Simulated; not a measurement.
How long does r²SCAN take for C5H5FOSe?

C5H5FOSe (SMILES COc1c[se]c(F)c1) has 13 atoms, and is taken here as neutral and with spin multiplicity 1. A run at the r²SCAN-D4/def2-SVP level (155 basis functions) needed 2.6 s, on 4 threads of an Arm Neoverse V1. Every run below took under ten seconds.

Neighbour distances include: C–Se 1.86 Å, C–F 1.34 Å, C–O 1.36 to 1.41 Å, C–C 1.35 to 1.43 Å. Single points, computed with an electronic-structure code. Hardware for each run: 4 threads of an Arm Neoverse V1.

Method     Basis                     Energy (hartree)  Wall time  Notes
r²SCAN-D4  def2-SVP (155 functions)  −2769.34439       2.6 s      no search from other starts
HF         STO-3G (58 functions)     −2735.33363       0.32 s

No ratio is drawn from the two times, since the runs differ in settings.

The r²SCAN-D4/def2-SVP run was launched with:
    dft run input.yaml --threads 4 --pin off --max-ram 7830MiB --events-out events.jsonl --progress --plain --runs-dir runs

Times are wall-clock times, each measured once on a shared host, where other jobs can slow it. The program was a development build of December 2026, and later builds may differ in speed. Unless noted, its times include a search for a lower state from other starts. The results hold for the settings shown, and need not be converged.
